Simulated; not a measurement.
What PBE and r²SCAN cost for BeH2

The system is a crystal of composition BeH2. A run at the r²SCAN level (12 atoms, 6×4×6 k mesh) finished in 2.3 min, on 1 thread of an Arm Neoverse V2.

Cell: 12 atoms, space group P2, edges of 4.232, 5.284 and 4.595 Å, angles of 90°, 90.1° and 90°, 8.56 Å³ per atom. Single points, computed with an electronic-structure code. Settings: a 6×4×6 k mesh; no spin polarisation. Each one ran with 1 thread of an Arm Neoverse V2.

Method  Basis        Gap (eV)  Pressure (GPa)  Largest force (eV/Å)  Wall time  Notes
PBE     PAW, 420 eV  4.20      –               –                     12 s       started from an earlier run; also analysis of states
r²SCAN  PAW, 500 eV  4.62      −0.7            0.111                 2.3 min    also forces, stress, bands on a path, DOS, populations and fields on a grid

No cost ratio is given, since the runs differ in settings.

The r²SCAN run was launched with:
    dft run input.yaml --threads 1 --pin off --max-ram 2560MiB --backend cpu --events-out ev --progress --plain --runs-dir out

Times are wall-clock times, each measured once on a shared host, where other jobs can slow it. The times of the program are those of a development build of December 2026. Gaps are read on the k mesh, which can miss the band edges. Results belong to these settings; their convergence is not shown here.
